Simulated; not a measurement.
# Timings for C6H10O2: PBE, CCSD(T) and more

C6H10O2 has 18 atoms, and is taken here with a charge of +1 and with spin multiplicity 2. A run at the CCSD(T)/def2-TZVPP level (388 basis functions) needed 4.1 min, on one NVIDIA H100 GPU and 2 threads of an AMD EPYC 7R13 (Zen 3). Every run below took under five minutes.

Neighbour distances: C–O 1.20 to 1.42 Å, C–C 1.50 to 1.55 Å, C–H 1.09 Å. Single points, run with an electronic-structure code. Settings: unrestricted. Each one ran with one NVIDIA H100 GPU and 2 threads of an AMD EPYC 7R13 (Zen 3).

| Method | Basis | Energy (hartree) | Correlation energy (hartree) | Wall time | Notes |
| --- | --- | --- | --- | --- | --- |
| PBE-D4 | def2-TZVPP (388 functions) | −384.42985 | – | 11 s |  |
| r²SCAN-D4 | def2-TZVPP (388 functions) | −384.67352 | – | 12 s |  |
| B3LYP-D4 | def2-TZVPP (388 functions) | −384.90260 | – | 9.5 s |  |
| PBE0-D4 | def2-TZVPP (388 functions) | −384.44495 | – | 6.5 s |  |
| ωB97M-V | def2-TZVPP (388 functions) | −384.71392 | – | 14 s |  |
| B2PLYP | def2-TZVPP (388 functions) | −384.55292 | – | 9.0 s | 8 frozen orbitals |
| MP2 | def2-QZVPP (756 functions) | −384.07826 | −1.49309 | 60 s | 8 frozen orbitals |
| CCSD(T) | def2-TZVPP (388 functions) | −384.09450 | −1.52665 | 4.1 min | 8 frozen orbitals |

No ratio to PBE-D4/def2-TZVPP is drawn for the higher levels, because of different settings or searches for a lower state.

The CCSD(T)/def2-TZVPP run was launched with `dft run in.yaml --threads 2 --pin off --events-out ev --progress --plain --max-ram 32768MiB --backend cuda --devices 0, --max-vram 18GiB`.

Each time is the wall time of a single run on a host shared with other jobs, which makes it rough. Other jobs may have used the GPU too. The times of the program are those of a development build of December 2026. Unless noted, its times include a search for a lower state from other starts. The results hold for the settings shown, and need not be converged.
